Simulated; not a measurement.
Timings for C3H5GaMg: HF and r²SCAN

C3H5GaMg has 10 atoms, and is taken here as neutral and with spin multiplicity 1. A run at the r²SCAN-D4/def2-SVP level (117 basis functions) finished in 4.2 s, on 2 threads of an Intel Xeon at 2.5 GHz (Skylake/Cascade Lake). Every run below took under ten seconds.

Neighbour distances include: Ga–C 2.07 Å, Mg–C 2.10 to 2.67 Å, C–C 1.36 to 1.46 Å, Mg–H 1.63 Å. Single points, run with an electronic-structure code. Hardware for each run: 2 threads of an Intel Xeon at 2.5 GHz (Skylake/Cascade Lake).

Method     Basis                     Energy (hartree)  HOMO–LUMO gap (eV)  Wall time  Notes
r²SCAN-D4  def2-SVP (117 functions)  −2241.67636       3.21                4.2 s      no search from other starts
HF         STO-3G (47 functions)     −2212.97528       –                   2.5 s

No cost ratio is given, since the runs differ in settings.

The r²SCAN-D4/def2-SVP run was launched with:
    dft run input.yaml --threads 2 --pin off --max-ram 4350MiB --events-out events.jsonl --progress --plain --runs-dir runs

Each time is the wall time of a single run on a shared host, where other jobs can slow it. The program was a development build of December 2026, and later builds may differ in speed. Unless noted, its times include a search for a lower state from other starts. The results hold for the settings shown, and need not be converged.
